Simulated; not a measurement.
The cost of calculations on C2H7Al2Cl

C2H7Al2Cl (SMILES [CH3][Al]([CH3])[AlH][Cl]) has 12 atoms, and is taken here as neutral and with spin multiplicity 1. A run at the CCSD(T)/def2-TZVPP level (286 basis functions) finished in 5.3 min, on 4 threads of an Arm Neoverse N1. Every run below took under ten minutes.

Neighbour distances include: Al–Cl 2.12 Å, Al–Al 2.61 Å, Al–C 1.96 Å, Al–H 1.59 Å. Single points, run with an electronic-structure code. Hardware for each run: 4 threads of an Arm Neoverse N1.

Method     Basis                       Energy (hartree)  Correlation energy (hartree)  HOMO–LUMO gap (eV)  Dipole (D)  Wall time  Notes
PBE-D4     def2-TZVPP (286 functions)  −1025.03912       –                             2.50                2.48        5.5 s      also forces
r²SCAN-D4  def2-TZVPP (286 functions)  −1025.47941       –                             2.86                2.49        11 s       also forces
B3LYP-D4   def2-TZVPP (286 functions)  −1025.69781       –                             3.92                2.51        12 s       also forces
PBE0-D4    def2-TZVPP (286 functions)  −1025.14026       –                             4.25                –           7.5 s
ωB97X-V    def2-TZVPP (286 functions)  −1025.44372       –                             8.31                –           18 s
B2PLYP     def2-TZVPP (286 functions)  −1025.17044       –                             –                   –           12 s       17 frozen orbitals
MP2        def2-QZVPP (534 functions)  −1024.06177       −0.74908                      –                   –           49 s       17 frozen orbitals
CCSD(T)    def2-TZVPP (286 functions)  −1024.07246       −0.79027                      –                   –           5.3 min    17 frozen orbitals

At the same numerical settings on the same kind of machine, r²SCAN-D4/def2-TZVPP took about 1.9 times as long as PBE-D4/def2-TZVPP, and B3LYP-D4/def2-TZVPP about 2.1 times. No ratio to PBE-D4/def2-TZVPP is drawn for the other higher levels, since the runs differ in settings.

The CCSD(T)/def2-TZVPP run was launched with:
    dft run in.yaml --threads 4 --pin off --events-out ev --progress --plain --max-ram 10444MiB

Times are wall-clock times, each measured once on a shared host, where other jobs can slow it. The times of the program are those of a development build of December 2026. Unless noted, its times include a search for a lower state from other starts. The results hold for the settings shown, and need not be converged.
